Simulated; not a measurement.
# The cost of calculations on CH6AlGaGe

CH6AlGaGe has 10 atoms, and is taken here as neutral and with spin multiplicity 1. A run at the r²SCAN-D4/def2-SVP level (126 basis functions) took 2.5 s, on 2 threads of an Arm Neoverse V2.

Neighbour distances include: Al–Ge 2.65 Å, Ga–C 2.15 Å, Al–C 1.97 Å, Ge–H 1.62 to 1.82 Å. Single points, computed with an electronic-structure code. Each run used 2 threads of an Arm Neoverse V2.
- r²SCAN-D4 (def2-SVP, 126 functions; no search from other starts): 2.5 s; energy −4285.27523 hartree
- HF (STO-3G, 56 functions): 2.3 s; energy −4232.38429 hartree

No cost ratio is given, since the runs differ in settings.

The r²SCAN-D4/def2-SVP run was launched with `dft run input.yaml --threads 2 --pin off --max-ram 4350MiB --events-out events.jsonl --progress --plain --runs-dir runs`.

Each time is the wall time of a single run on a host shared with other jobs, which makes it rough. The times of the program are those of a development build of December 2026. Unless noted, its times include a search for a lower state from other starts. Results belong to these settings; their convergence is not shown here.
